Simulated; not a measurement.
# TiZn36O36: results and run times by method

The system is a supercell of composition TiZn36O36 with a charge of +3 per cell. A run at the r²SCAN level (73 atoms, 2×2×2 shifted k mesh) needed 6.4 min, on 8 threads of an AMD EPYC 7R43 (Zen 3).

Cell: 73 atoms, edges of 9.840, 9.840 and 10.588 Å, angles of 90°, 90° and 120°, 12.16 Å³ per atom. Single points with forces, run with an electronic-structure code. Settings: spin-polarised; total moment held. Each run used 8 threads of an AMD EPYC 7R43 (Zen 3).

| Method | Basis | k mesh | Gap (eV) | Largest force (eV/Å) | Net moment (μB) | Wall time | Notes |
| --- | --- | --- | --- | --- | --- | --- | --- |
| PBE | PAW (an earlier set), 420 eV | 1×1×1 | 0.05 | 0.011 | 1.00 | 8.1 s | started from an earlier run |
| r²SCAN | PAW (an earlier set), 500 eV | 2×2×2 shifted | none | 0.178 | 1.00 | 6.4 min |  |

No cost ratio is given, since the runs differ in settings.

The r²SCAN run was launched with `dft run input.yaml --threads 8 --pin off --max-ram 19783MiB --backend cpu --events-out ev --progress --plain --runs-dir out`.

Each time is the wall time of a single run on a shared host, where other jobs can slow it. The times of the program are those of a development build of December 2026. With spin, its times can include a search for a lower state. Gaps lie between the cell's highest filled and lowest empty level on the k mesh. The 1×1×1 mesh is coarse, and a denser one would cost more. Some runs may not have reached the lowest state. The results hold for the settings shown, and need not be converged.
